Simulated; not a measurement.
# What PBE and HSE06 cost for LaHf7O15

The system is a supercell of composition LaHf7O15 with a charge of +1 per cell. A run at the HSE06 level (23 atoms, 1×1×1 shifted k mesh) took 11 s, on one NVIDIA H100 GPU and 2 threads of an AMD EPYC 7R13 (Zen 3).

Cell: 23 atoms, edges of 7.471, 6.784 and 7.336 Å, angles of 63.8°, 65.7° and 61.7°, 12.35 Å³ per atom. Single points with forces, run with an electronic-structure code. Settings: no spin polarisation. Each one ran with one NVIDIA H100 GPU and 2 threads of an AMD EPYC 7R13 (Zen 3).

| Method | Basis | k mesh | Gap (eV) | Largest force (eV/Å) | Wall time |
| --- | --- | --- | --- | --- | --- |
| PBE | PAW (an earlier set), 420 eV | 2×2×2 shifted | 3.12 | 0.211 | 4.0 s |
| r²SCAN | PAW (an earlier set), 500 eV | 1×1×1 shifted | 3.62 | 0.329 | 5.7 s |
| HSE06 | PAW (an earlier set), 420 eV | 1×1×1 shifted | 4.69 | 0.385 | 11 s |

No ratio to PBE is drawn for r²SCAN or HSE06, since the runs differ in settings. A busy host probably lengthened the run of r²SCAN.

Times are wall-clock times, each measured once on a host shared with other jobs, which makes it rough. Other jobs may have used the GPU too. The times of the program are those of a development build of December 2026. Gaps lie between the cell's highest filled and lowest empty level on the k mesh. The 1×1×1 mesh is coarse, and a denser one would cost more. Results belong to these settings; their convergence is not shown here.
